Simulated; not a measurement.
Ga4S6: results and run times by method

Ga4S6 has 10 atoms, and is taken here as neutral and with spin multiplicity 3, which need not be its ground state. A run at the PBE0-D4/def2-SVP level (236 basis functions) finished in 34 s, on 4 threads of an Arm Neoverse V2. Every run below took under a minute.

Neighbour distances: Ga–Ga 2.90 to 3.04 Å, Ga–S 2.18 to 2.57 Å, S–S 2.13 Å. Single points, computed with an electronic-structure code. Settings: def2-SVP (236 functions); unrestricted; no search from other starts. Each run used 4 threads of an Arm Neoverse V2.

Method      Energy (hartree)  Wall time  Notes
PBE-D4      −10085.04392      14 s       started from an earlier run
PBE0-D4     −10085.37510      34 s
r²SCAN0-D4  −10086.87975      51 s       started from an earlier run

No ratio to PBE-D4 is drawn for PBE0-D4 or r²SCAN0-D4, because of different settings or a start from an earlier run.

The PBE0-D4 run was launched with:
    dft run in.yaml --threads 4 --pin off --events-out ev --progress --plain --max-ram 6963MiB

Each time is the wall time of a single run on a shared host, where other jobs can slow it. The program was a development build of December 2026, and later builds may differ in speed. Results belong to these settings; their convergence is not shown here.
